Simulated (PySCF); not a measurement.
C6H8O3 at 2 levels of theory: results, times and hardware

C6H8O3 (SMILES C=CC1COC(=O)OC1) has 17 atoms, and is taken here as neutral and with spin multiplicity 1. A run at the PBE0/def2-SVP level (166 basis functions) finished in 9.5 s in PySCF, on 1 thread of an Arm Neoverse V2.

Neighbour distances: C–O 1.19 to 1.42 Å, C–C 1.32 to 1.53 Å, C–H 1.08 to 1.10 Å. NMR calculation, computed with PySCF 2.14.0 (with in-house routines). Settings: pcSseg-1 (193 functions); density fitting; continuum solvent, chloroform. WP04 took 23 s on 1 thread of an Arm Neoverse V2. Result: mean C shielding 73.7 ppm, mean H shielding 27.20 ppm, HOMO–LUMO gap 6.89 eV.

The geometry is the same as above. Single point, computed with PySCF 2.14.0 (with in-house routines). Settings: def2-SVP (166 functions); density fitting; continuum solvent, chloroform. PBE0 took 9.5 s on 1 thread of an Arm Neoverse V2. Result: energy −458.26563 hartree, HOMO–LUMO gap 8.02 eV, dipole 7.15 D.

Each time is the wall time of a single run on a host shared with other jobs, which makes it rough. Results belong to these settings; their convergence is not shown here.
